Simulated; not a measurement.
C4H10GeO: results and run times by method

C4H10GeO (SMILES O=CCC[CH2][GeH3]) has 16 atoms, and is taken here as neutral and with spin multiplicity 1. A run at the CCSD(T)/def2-SVP level (152 basis functions) took 2.0 min, on 2 threads of an Intel Xeon at 2.5 GHz (Skylake/Cascade Lake). Every run below took under five minutes.

Neighbour distances include: Ge–C 1.96 Å, C–O 1.21 Å, C–C 1.51 to 1.53 Å, Ge–H 1.54 Å. Single points, run with an electronic-structure code. Each run used 2 threads of an Intel Xeon at 2.5 GHz (Skylake/Cascade Lake).

Method   Basis                       Energy (hartree)  Correlation energy (hartree)  Wall time  Notes
MP2      def2-TZVPP (343 functions)  −2308.77277       −1.17583                      46 s       14 frozen orbitals
CCSD(T)  def2-SVP (152 functions)    −2308.13950       −1.06813                      2.0 min    14 frozen orbitals

No cost ratio is given, since the runs differ in settings.

Another geometry was used too. Neighbour distances include: Ge–C 1.97 Å, C–O 1.20 Å, C–C 1.50 to 1.53 Å, Ge–H 1.49 to 1.50 Å. Single point, run with an electronic-structure code. Settings: def2-SVP (152 functions); no search from other starts. r²SCAN-D4 took 6.6 s on 2 threads of an Intel Xeon at 2.5 GHz (Skylake/Cascade Lake). Result: energy −2310.07349 hartree, HOMO–LUMO gap 4.60 eV.

The CCSD(T)/def2-SVP run was launched with:
    dft run input.yaml --threads 2 --pin off --max-ram 5220MiB --events-out events.jsonl --progress --plain --runs-dir runs

Times are wall-clock times, each measured once on a shared host, where other jobs can slow it. The program was a development build of December 2026, and later builds may differ in speed. Unless noted, its times include a search for a lower state from other starts. The results hold for the settings shown, and need not be converged.
